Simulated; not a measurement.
# Timings for CdAl47N47: PBE, HSE06 and more

The system is a supercell of composition CdAl47N47. A run at the HSE06 level (95 atoms, 1×1×1 shifted k mesh) finished in 12 s, on one NVIDIA H100 GPU and 4 threads of an AMD EPYC 7R13 (Zen 3), building on an earlier run.

Cell: 95 atoms, edges of 10.843, 10.843 and 10.036 Å, angles of 90°, 90° and 120°, 10.76 Å³ per atom. Single points with forces, run with an electronic-structure code. Settings: no spin polarisation. Each run used one NVIDIA H100 GPU and 4 threads of an AMD EPYC 7R13 (Zen 3).

| Method | Basis | k mesh | Gap (eV) | Largest force (eV/Å) | Wall time | Notes |
| --- | --- | --- | --- | --- | --- | --- |
| PBE | PAW, 420 eV | 2×2×2 shifted | 3.56 | 0.057 | 5.3 s | started from an earlier run; also populations and analysis of states |
| r²SCAN | PAW, 500 eV | 1×1×1 shifted | 4.03 | 0.188 | 3.0 s |  |
| HSE06 | PAW, 420 eV | 1×1×1 shifted | 4.57 | 0.363 | 12 s | started from an earlier run; also populations and analysis of states |

No ratio to PBE is drawn for r²SCAN or HSE06, since the runs differ in settings.

Each time is the wall time of a single run on a host shared with other jobs, which makes it rough. Other jobs may have used the GPU too. The program was a development build of December 2026, and later builds may differ in speed. Gaps lie between the cell's highest filled and lowest empty level on the k mesh. Results belong to these settings; their convergence is not shown here.
